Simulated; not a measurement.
# CH5BOSi at 6 levels of theory: results, times and hardware

CH5BOSi has 9 atoms, and is taken here as neutral and with spin multiplicity 1. A run at the CCSD(T)/def2-TZVPP level (205 basis functions) finished in 67 s, on 2 threads of an Arm Neoverse V1. Every run below took under five minutes.

Neighbour distances include: Si–O 1.62 Å, Si–C 1.71 Å, B–C 1.49 Å, Si–H 1.48 Å. Single points, computed with an electronic-structure code. Settings: def2-TZVPP (205 functions). Hardware for each run: 2 threads of an Arm Neoverse V1.

| Method | Energy (hartree) | Correlation energy (hartree) | HOMO–LUMO gap (eV) | Wall time | Notes |
| --- | --- | --- | --- | --- | --- |
| PBE-D4 | −430.41730 | – | – | 2.5 s |  |
| r²SCAN-D4 | −430.63821 | – | – | 4.4 s |  |
| B3LYP-D4 | −430.78595 | – | – | 3.0 s |  |
| PBE0-D4 | −430.45612 | – | 5.48 | 2.9 s |  |
| ωB97M-V | −430.66313 | – | – | 9.5 s |  |
| CCSD(T) | −430.00870 | −0.68357 | – | 67 s | 8 frozen orbitals |

At the same numerical settings on the same kind of machine, r²SCAN-D4 took about 1.8 times as long as PBE-D4, ωB97M-V about 3.9 times and CCSD(T) about 27 times.

The CCSD(T) run was launched with `dft run in.yaml --threads 2 --pin off --events-out ev --progress --plain --max-ram 4352MiB`.

Times are wall-clock times, each measured once on a shared host, where other jobs can slow it. The program was a development build of December 2026, and later builds may differ in speed. Unless noted, its times include a search for a lower state from other starts. Results belong to these settings; their convergence is not shown here.
